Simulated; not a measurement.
# Timings for ZnSiNH6OCl: PBE and B3LYP

ZnSiNH6OCl has 11 atoms, and is taken here as neutral and with spin multiplicity 1. A geometry optimisation at the B3LYP/def2-SVP level (125 basis functions) finished in 88 s, on 4 threads of an Intel Xeon Platinum 8259CL (Cascade Lake). Every run below took under five minutes.

Neighbour distances at the start include: Zn–Cl 2.11 Å, Zn–O 1.79 Å, Si–N 1.75 Å, Si–H 1.49 to 1.50 Å. No bond of normal length joins ZnHOCl and SiNH5, which come within 2.21 Å. Geometry optimisation, computed with an electronic-structure code. Settings: def2-SVP (125 functions). B3LYP took 88 s on 4 threads of an Intel Xeon Platinum 8259CL (Cascade Lake). Result: energy −2662.26440 hartree, dipole 3.61 D.

Neighbour distances at the start include: Zn–Cl 2.21 Å, Zn–O 1.79 Å, Si–N 1.76 Å, Si–H 1.50 to 1.51 Å. No bond of normal length joins ZnHOCl and SiNH5, which come within 2.57 Å. Geometry optimisation, computed with an electronic-structure code. Settings: def2-SVP (125 functions). PBE-D4 took 51 s on 4 threads of an Arm Neoverse V2. Result: energy −2661.41946 hartree, dipole 1.71 D.

The B3LYP run was launched with `dft run input.yaml --threads 4 --pin off --max-ram 5120MiB --backend cpu --events-out ev --progress --plain --runs-dir out`.

Each time is the wall time of a single run on a host shared with other jobs, which makes it rough. The program was a development build of December 2026, and later builds may differ in speed. Unless noted, its times include a search for a lower state from other starts. The results hold for the settings shown, and need not be converged.
